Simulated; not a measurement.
C4H5F at 9 levels of theory: results, times and hardware

C4H5F (SMILES C#CCCF) has 10 atoms, and is taken here as neutral and with spin multiplicity 3, which need not be its ground state. A run at the CCSD(T)/def2-SVP level (95 basis functions) took 4.3 min, on 1 thread of an Arm Neoverse V1.

Neighbour distances: C–F 1.38 Å, C–C 1.20 to 1.52 Å, C–H 1.06 to 1.10 Å. Single points, run with an electronic-structure code. Settings: def2-SVP (95 functions); unrestricted. Each run used 1 thread of an Arm Neoverse V1.

Method     Energy (hartree)  Correlation energy (hartree)  Wall time  Notes
PBE        −254.48557        –                             42 s
SVWN5      −252.69467        –                             16 s
r²SCAN     −254.65467        –                             2.1 min
HF         −253.36861        –                             17 s
B3LYP      −254.79376        –                             34 s
CAM-B3LYP  −254.67457        –                             40 s
PBE0       −254.50866        –                             35 s
MP2        −254.02654        −0.65793                      23 s       5 frozen orbitals
CCSD(T)    −254.10593        −0.73732                      4.3 min    5 frozen orbitals

No ratio to PBE is drawn for the higher levels, because of different settings or searches for a lower state. MP2 gives 89 % of the correlation energy of CCSD(T).

The CCSD(T) run was launched with:
    dft run job.yaml --threads 1 --pin off --max-ram 2610MiB --events-out events.jsonl --progress --plain --runs-dir runs

Each time is the wall time of a single run on a shared host, where other jobs can slow it. The times of the program are those of a development build of December 2026. Unless noted, its times include a search for a lower state from other starts. Results belong to these settings; their convergence is not shown here.
